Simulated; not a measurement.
# Timings for GaNH2TeS: r²SCAN, CCSD(T) and more

GaNH2TeS (SMILES N[Te+2]1=[Ga-2][S]1) has 6 atoms, and is taken here as neutral and with spin multiplicity 1. A run at the CCSD(T)/def2-SVP level (100 basis functions) finished in 47 s, on 1 thread of an AMD EPYC (Zen 3). Every run below took under a minute.

Neighbour distances include: Ga–Te 3.01 Å, Te–S 2.41 Å, N–Te 2.04 Å, Ga–S 2.35 Å. Single points, run with an electronic-structure code. Settings: core potential. Hardware for each run: 1 thread of an AMD EPYC (Zen 3).
- PBE0 (def2-TZVPD, 214 functions; also forces): 49 s; energy −2646.68202 hartree, HOMO–LUMO gap 4.80 eV, dipole 1.22 D
- MP2 (def2-TZVPP, 199 functions; 19 frozen orbitals): 31 s; energy −2644.53957 hartree, correlation energy −1.06059 hartree
- CCSD(T) (def2-SVP, 100 functions; 19 frozen orbitals): 47 s; energy −2643.66529 hartree, correlation energy −0.66251 hartree

No ratio to PBE0/def2-TZVPD is drawn for MP2/def2-TZVPP or CCSD(T)/def2-SVP, since the runs differ in settings.

Another geometry was used too. Neighbour distances include: Ga–Te 3.02 Å, Te–S 2.39 Å, N–Te 2.05 Å, Ga–S 2.39 Å. Single point, computed with an electronic-structure code. Settings: def2-SVP (100 functions); no search from other starts; core potential. r²SCAN-D4 took 8.4 s on 1 thread of an AMD EPYC (Zen 3). Result: energy −2646.69375 hartree.

The CCSD(T)/def2-SVP run was launched with `dft run input.yaml --threads 1 --pin off --max-ram 2610MiB --events-out events.jsonl --progress --plain --runs-dir runs`.

Each time is the wall time of a single run on a host shared with other jobs, which makes it rough. The times of the program are those of a development build of December 2026. Unless noted, its times include a search for a lower state from other starts. The results hold for the settings shown, and need not be converged.
